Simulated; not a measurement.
C5H11BSi: results and run times by method

C5H11BSi (SMILES [SiH3]CC1=CBCC1) has 18 atoms, and is taken here as neutral and with spin multiplicity 1. A run at the CCSD(T)/def2-SVP level (157 basis functions) finished in 37 s, on 4 threads of an Arm Neoverse V1. Every run below took under a minute.

Neighbour distances include: Si–C 1.91 Å, C–C 1.37 to 1.54 Å, B–C 1.53 to 1.58 Å, Si–H 1.49 Å. Single points, run with an electronic-structure code. Hardware for each run: 4 threads of an Arm Neoverse V1.

Method   Basis                       Energy (hartree)  Correlation energy (hartree)  HOMO–LUMO gap (eV)  Dipole (D)  Wall time  Notes
PBE0     def2-SVPD (232 functions)   −510.84150        –                             6.05                1.91        7.5 s      also forces
MP2      def2-TZVPP (382 functions)  −510.49210        −1.05268                      –                   –           11 s       11 frozen orbitals
CCSD(T)  def2-SVP (157 functions)    −510.08122        −0.97971                      –                   –           37 s       11 frozen orbitals

No ratio to PBE0/def2-SVPD is drawn for MP2/def2-TZVPP or CCSD(T)/def2-SVP, since the runs differ in settings.

Another geometry was used too. Neighbour distances include: Si–C 1.91 Å, C–C 1.35 to 1.54 Å, B–C 1.52 to 1.58 Å, Si–H 1.46 Å. Single point, computed with an electronic-structure code. Settings: def2-SVP (157 functions); no search from other starts. r²SCAN-D4 took 2.0 s on 4 threads of an Arm Neoverse V1. Result: energy −511.05721 hartree.

The CCSD(T)/def2-SVP run was launched with:
    dft run input.yaml --threads 4 --pin off --max-ram 7830MiB --events-out events.jsonl --progress --plain --runs-dir runs

Each time is the wall time of a single run on a host shared with other jobs, which makes it rough. The program was a development build of December 2026, and later builds may differ in speed. Unless noted, its times include a search for a lower state from other starts. The results hold for the settings shown, and need not be converged.
